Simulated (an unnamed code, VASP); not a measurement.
# AlB3As4 at 4 levels of theory: results, times and hardware

The system is a crystal of composition AlB3As4. A run at the HSE06 level (8 atoms, 4×4×2 k mesh) finished in 63 s in the unnamed code, on 4 threads of an Intel Xeon 6975P-C (Granite Rapids).

Cell: 8 atoms, space group Cm, edges of 6.150, 6.150 and 6.210 Å, angles of 99.1°, 99.1° and 33.3°, 15.89 Å³ per atom. Single points with forces, stress and bands on a path, run with the unnamed code. Settings: no spin polarisation. Each one ran with 4 threads of an Intel Xeon 6975P-C (Granite Rapids).

| Method | Basis | k mesh | Gap (eV) | Pressure (GPa) | Largest force (eV/Å) | Wall time | Notes |
| --- | --- | --- | --- | --- | --- | --- | --- |
| PBE | PAW, 420 eV | 8×8×4 | 0.57 | 1.9 | 0.150 | 7.4 s |  |
| r²SCAN | PAW, 500 eV | 8×8×4 | 0.83 | 0.0 | 0.001 | 11 s |  |
| HSE06 | PAW, 420 eV | 4×4×2 | 1.24 | −0.8 | 0.135 | 63 s | also fields on a grid |
| PBE0 | PAW, 420 eV | 4×4×2 | 1.93 | −0.9 | 0.128 | 66 s | also fields on a grid |

No ratio to PBE is drawn for r²SCAN, HSE06 or PBE0, since the runs differ in settings.

The cell is the same as above. Single points with forces and stress, computed with VASP 6.6.1. Settings: no spin polarisation.

| Method | Basis | k mesh | Gap (eV) | Pressure (GPa) | Largest force (eV/Å) | Hardware | Notes |
| --- | --- | --- | --- | --- | --- | --- | --- |
| PBE | PAW (Al, As, B), 500 eV | 8×8×4 | 0.55 | 2.4 | 0.131 | 1 MPI rank, AMD EPYC (Zen 5) | also fields on a grid |
| r²SCAN | PAW (Al, As, B), 550 eV | 8×8×4 | 0.82 | 0.1 | 0.025 | 1 MPI rank, Intel Xeon Platinum 8481C (Sapphire Rapids) | also fields on a grid |
| PBE0 | PAW (Al, As, B), 420 eV | 4×4×2 | 1.97 | −1.1 | 0.108 | 1 MPI rank, Intel Xeon (Emerald Rapids) |  |

r²SCAN and PBE0 include a first step with PBE.

Starting cell: 8 atoms, space group Cm, edges of 6.184, 6.184 and 6.246 Å, angles of 99.1°, 99.1° and 33.3°, 16.16 Å³ per atom. Relaxation of cell and atoms, run with the unnamed code. Settings: plane waves to 500 eV with PAW; an 8×8×4 k mesh; no spin polarisation. r²SCAN took 37 s on 4 threads of an Intel Xeon 6975P-C (Granite Rapids). Result: relaxed volume 15.89 Å³/atom, gap 0.83 eV.

The HSE06 run was launched with `dft run input.yaml --threads 4 --pin off --max-ram 6451MiB --backend cpu --events-out ev --progress --plain --runs-dir out`.

Times are wall-clock times, each measured once on a shared host, where other jobs can slow it. The times of the unnamed code are those of a development build of December 2026. Gaps are read on the k mesh, which can miss the band edges. Results belong to these settings; their convergence is not shown here.
